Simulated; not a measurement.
# What HF and r²SCAN cost for C2H3CaP

C2H3CaP has 7 atoms, and is taken here as neutral and with spin multiplicity 1. A run at the r²SCAN-D4/def2-SVP level (85 basis functions) finished in 2.2 s, on 2 threads of an Arm Neoverse V1. Every run below took under ten seconds.

Neighbour distances include: Ca–P 2.71 Å, Ca–C 2.30 to 2.98 Å, C–P 1.71 to 1.83 Å, C–C 1.50 Å. Single points, computed with an electronic-structure code. Each one ran with 2 threads of an Arm Neoverse V1.
- r²SCAN-D4 (def2-SVP, 85 functions; no search from other starts): 2.2 s; energy −1096.46337 hartree
- HF (STO-3G, 35 functions): 0.18 s; energy −1083.20232 hartree

No cost ratio is given, since the runs differ in settings.

The r²SCAN-D4/def2-SVP run was launched with `dft run input.yaml --threads 2 --pin off --max-ram 4350MiB --events-out events.jsonl --progress --plain --runs-dir runs`.

Times are wall-clock times, each measured once on a shared host, where other jobs can slow it. The program was a development build of December 2026, and later builds may differ in speed. Unless noted, its times include a search for a lower state from other starts. The results hold for the settings shown, and need not be converged.
